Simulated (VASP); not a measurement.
What PBE and r²SCAN cost for CmTe

The system is a crystal of composition CmTe. A run at the r²SCAN level (2 atoms, 10×10×10 k mesh) took 15 min in VASP, with 1 MPI rank on an AMD EPYC (Zen 5).

Cell: 2 atoms, space group Pm-3m, edges of 3.836 Å, angles of 90°, 28.21 Å³ per atom. Single points, computed with VASP 6.6.1. Settings: a 10×10×10 k mesh.

Method  Basis                 Gap (eV)  Pressure (GPa)  Net moment (μB)  Wall time  Hardware                      Notes
PBE     PAW (Cm, Te), 500 eV  none      −6.1            –                45 s       1 MPI rank, Intel Xeon        no spin polarisation
r²SCAN  PAW (Cm, Te), 800 eV  none      0.0             7.89             15 min     1 MPI rank, AMD EPYC (Zen 5)  spin-polarised; also populations

No ratio is drawn from the two times, since the runs differ in hardware and settings. The time of r²SCAN includes a first step with PBE, which took 6.3 min.

Each step of the r²SCAN run was launched with:
    mpirun -np 1 vasp_std > vasp.out

Each time is the wall time of a single run on a host shared with other jobs, which makes it rough. Some runs may not have reached the lowest state. Results belong to these settings; their convergence is not shown here.
